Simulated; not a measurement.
# C34H34: results and run times by method

C34H34 has 68 atoms, and is taken here with a charge of +1 and with spin multiplicity 2. A run at the RPA@PBE/cc-pVDZ level (646 basis functions) took 91 s, on one NVIDIA H100 GPU and 2 threads of an AMD EPYC 7R13 (Zen 3).

Neighbour distances: C–C 1.38 to 1.45 Å, C–H 1.10 to 1.11 Å. Single points, computed with an electronic-structure code. Settings: unrestricted; density fitting. Hardware for each run: one NVIDIA H100 GPU and 2 threads of an AMD EPYC 7R13 (Zen 3).
- PBE-D4 (def2-SVP, 646 functions; no search from other starts; started from an earlier run): 10 s; energy −1313.04901 hartree
- PBE0-D4 (def2-SVP, 646 functions; no search from other starts): 20 s; energy −1313.14735 hartree
- B2PLYP (def2-SVP, 646 functions; 34 frozen orbitals; no search from other starts; started from an earlier run): 29 s; energy −1313.13698 hartree
- RPA@PBE (cc-pVDZ, 646 functions; 34 frozen orbitals): 91 s; energy −1313.72206 hartree, correlation energy −7.13797 hartree

No ratio to PBE-D4/def2-SVP is drawn for PBE0-D4/def2-SVP, B2PLYP/def2-SVP or RPA@PBE/cc-pVDZ, because of different settings or a start from an earlier run. ⟨S²⟩ of the unrestricted determinant reaches 2.11, against 0.75 for a pure spin state.

The RPA@PBE/cc-pVDZ run was launched with `dft run in.yaml --threads 2 --pin off --events-out ev --progress --plain --max-ram 32768MiB --backend cuda --devices 0, --max-vram 18GiB`.

Each time is the wall time of a single run on a shared host, where other jobs can slow it. Other jobs may have used the GPU too. The program was a development build of December 2026, and later builds may differ in speed. Unless noted, its times include a search for a lower state from other starts. The results hold for the settings shown, and need not be converged.
